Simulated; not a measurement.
# The cost of calculations on WGa47O72

The system is a supercell of composition WGa47O72 with a charge of +3 per cell. A run at the HSE06 level (120 atoms, 1×1×1 shifted k mesh) took 55 s, on one NVIDIA GB200 GPU and 8 threads of an Arm Neoverse V2.

Cell: 120 atoms, edges of 12.277, 9.142 and 11.621 Å, angles of 90°, 103.7° and 90°, 10.56 Å³ per atom. Single point with forces, populations and analysis of states, computed with an electronic-structure code. Settings: plane waves to 420 eV with PAW; a 1×1×1 shifted k mesh; no spin polarisation; symmetry off. HSE06 took 55 s on one NVIDIA GB200 GPU and 8 threads of an Arm Neoverse V2. Result: gap 3.29 eV, largest force 0.553 eV/Å.

The forces show that the atoms are well away from equilibrium.

Starting cell: 120 atoms, edges of 12.277, 9.142 and 11.621 Å, angles of 90°, 103.7° and 90°, 10.56 Å³ per atom. Its atoms' positions may differ from those above. Relaxation of the atoms, run with an electronic-structure code. Further output: populations. Settings: plane waves to 420 eV with PAW; a 1×1×1 shifted k mesh; no spin polarisation; symmetry off. PBEsol took 8.8 s on one NVIDIA GB200 GPU and 8 threads of an Arm Neoverse V2. Result: gap 1.87 eV.

The HSE06 run was launched with `dft run in.yaml --threads 8 --pin off --max-ram 118750MiB --runs-dir r --events-out ev --progress --plain --backend cuda --devices 0, --max-vram 170GiB`.

Times are wall-clock times, each measured once on a host shared with other jobs, which makes it rough. Other jobs may have used the GPU too. The program was a development build of December 2026, and later builds may differ in speed. Gaps lie between the cell's highest filled and lowest empty level on the k mesh. The results hold for the settings shown, and need not be converged.
